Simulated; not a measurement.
# C4H5BO at 3 levels of theory: results, times and hardware

C4H5BO (SMILES OC1=CBC=C1) has 11 atoms, and is taken here as neutral and with spin multiplicity 1. A run at the CCSD(T)/def2-SVP level (109 basis functions) finished in 11 s, on 2 threads of an Intel Xeon Platinum 8259CL (Cascade Lake).

Neighbour distances include: C–O 1.33 Å, C–C 1.34 to 1.51 Å, B–C 1.54 to 1.61 Å, O–H 0.97 Å. Single points, computed with an electronic-structure code. Each one ran with 2 threads of an Intel Xeon Platinum 8259CL (Cascade Lake).

| Method | Basis | Energy (hartree) | Correlation energy (hartree) | Wall time | Notes |
| --- | --- | --- | --- | --- | --- |
| MP2 | def2-TZVPP (256 functions) | −254.93034 | −0.95165 | 9.3 s | 6 frozen orbitals |
| CCSD(T) | def2-SVP (109 functions) | −254.54007 | −0.85009 | 11 s | 6 frozen orbitals |

No cost ratio is given, since the runs differ in settings.

Another geometry was used too. Neighbour distances include: C–O 1.34 Å, C–C 1.33 to 1.49 Å, B–C 1.54 to 1.59 Å, O–H 0.97 Å. Single point, run with an electronic-structure code. Settings: def2-SVP (109 functions); no search from other starts. r²SCAN-D4 took 1.7 s on 2 threads of an Intel Xeon Platinum 8259CL (Cascade Lake). Result: energy −255.11138 hartree, HOMO–LUMO gap 2.07 eV.

The CCSD(T)/def2-SVP run was launched with `dft run input.yaml --threads 2 --pin off --max-ram 5220MiB --events-out events.jsonl --progress --plain --runs-dir runs`.

Times are wall-clock times, each measured once on a host shared with other jobs, which makes it rough. The times of the program are those of a development build of December 2026. Unless noted, its times include a search for a lower state from other starts. The results hold for the settings shown, and need not be converged.
